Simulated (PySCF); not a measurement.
# What WP04 and PBE0 cost for C4H13NOSi2

C4H13NOSi2 (SMILES CN(C)[SiH]1CC[SiH2]O1) has 21 atoms, and is taken here as neutral and with spin multiplicity 1. An NMR calculation at the PBE0/pcSseg-1 level (215 basis functions) needed 82 s in PySCF, on 1 thread of an Arm Neoverse N1. Every run below took under five minutes.

Neighbour distances include: Si–O 1.68 Å, Si–N 1.73 Å, Si–C 1.89 to 1.90 Å, C–N 1.44 Å. NMR calculations, computed with PySCF 2.14.0 (with in-house routines). Settings: pcSseg-1 (215 functions); density fitting. Each one ran with 1 thread of an Arm Neoverse N1.

| Method | Mean C shielding (ppm) | Mean H shielding (ppm) | HOMO–LUMO gap (eV) | Wall time | Notes |
| --- | --- | --- | --- | --- | --- |
| PBE0 | 163.2 | 28.64 | 6.88 | 82 s | continuum solvent, methanol |
| WP04 | 148.9 | 29.25 | 6.51 | 75 s |  |

No cost ratio is given, since the runs differ in settings.

Each time is the wall time of a single run on a shared host, where other jobs can slow it. The results hold for the settings shown, and need not be converged.
